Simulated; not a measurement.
# How long does PBE0 take for GeCl3F?

GeCl3F has 5 atoms, and is taken here with a charge of −1 and with spin multiplicity 2. A run at the PBE0/def2-TZVPD level (232 basis functions) needed 14 s, on 2 threads of an Arm Neoverse V2.

Neighbour distances: Ge–Cl 2.12 Å, Ge–F 1.72 Å. Single point, run with an electronic-structure code. Settings: def2-TZVPD (232 functions); unrestricted; no search from other starts. PBE0 took 14 s on 2 threads of an Arm Neoverse V2. Result: energy −3556.92286 hartree.

Neighbour distances: Ge–Cl 2.12 Å, Ge–F 1.72 Å. Single point with forces, computed with an electronic-structure code. Settings: def2-TZVPP (205 functions); unrestricted; no search from other starts. RPBE-D3(BJ)-ATM took 8.1 s on 2 threads of an Intel Xeon at 2.7 GHz. Result: energy −3557.50342 hartree.

The PBE0/def2-TZVPD run was launched with `dft run input.yaml --threads 2 --pin off --max-ram 5220MiB --events-out events.jsonl --progress --plain --runs-dir runs`.

Times are wall-clock times, each measured once on a shared host, where other jobs can slow it. The program was a development build of December 2026, and later builds may differ in speed. The results hold for the settings shown, and need not be converged.
